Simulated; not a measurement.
# How long does r²SCAN take for GaPO2?

GaPO2 (SMILES O=P[O][Ga]) has 4 atoms, and is taken here as neutral and with spin multiplicity 1. A run at the r²SCAN-D4/def2-SVP level (78 basis functions) took 1.5 s, on 1 thread of an Intel Xeon Platinum 8375C (Ice Lake).

Neighbour distances: Ga–O 1.82 Å, P–O 1.45 to 1.61 Å. Single points, run with an electronic-structure code. Each one ran with 1 thread of an Intel Xeon Platinum 8375C (Ice Lake).

| Method | Basis | Energy (hartree) | HOMO–LUMO gap (eV) | Wall time | Notes |
| --- | --- | --- | --- | --- | --- |
| r²SCAN-D4 | def2-SVP (78 functions) | −2416.14589 | 3.63 | 1.5 s | no search from other starts |
| HF | STO-3G (37 functions) | −2385.40751 | – | 1.4 s |  |

No cost ratio is given, since the runs differ in settings.

The r²SCAN-D4/def2-SVP run was launched with `dft run input.yaml --threads 1 --pin off --max-ram 2610MiB --events-out events.jsonl --progress --plain --runs-dir runs`.

Each time is the wall time of a single run on a shared host, where other jobs can slow it. The times of the program are those of a development build of December 2026. Unless noted, its times include a search for a lower state from other starts. The results hold for the settings shown, and need not be converged.
